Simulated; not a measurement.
The cost of calculations on C2H9BSe

C2H9BSe has 13 atoms, and is taken here as neutral and with spin multiplicity 3, which need not be its ground state. A run at the PBE0-D4/def2-TZVP level (195 basis functions) needed 6.5 s, on 4 threads of an Arm Neoverse V2. Every run below took under ten seconds.

Neighbour distances: C–Se 1.93 Å, B–Se 2.07 Å, C–H 1.10 Å, B–H 1.22 Å. Single points, run with an electronic-structure code. Settings: def2-TZVP (195 functions); unrestricted; no search from other starts. Hardware for each run: 4 threads of an Arm Neoverse V2.

Method     Energy (hartree)  Wall time  Notes
PBE-D4     −2507.33019       4.0 s      started from an earlier run
r²SCAN-D4  −2507.76451       8.5 s      started from an earlier run
PBE0-D4    −2507.42618       6.5 s

No ratio to PBE-D4 is drawn for r²SCAN-D4 or PBE0-D4, because of different settings or a start from an earlier run.

The PBE0-D4 run was launched with:
    dft run in.yaml --threads 4 --pin off --events-out ev --progress --plain --max-ram 3916MiB

Each time is the wall time of a single run on a shared host, where other jobs can slow it. The times of the program are those of a development build of December 2026. The results hold for the settings shown, and need not be converged.
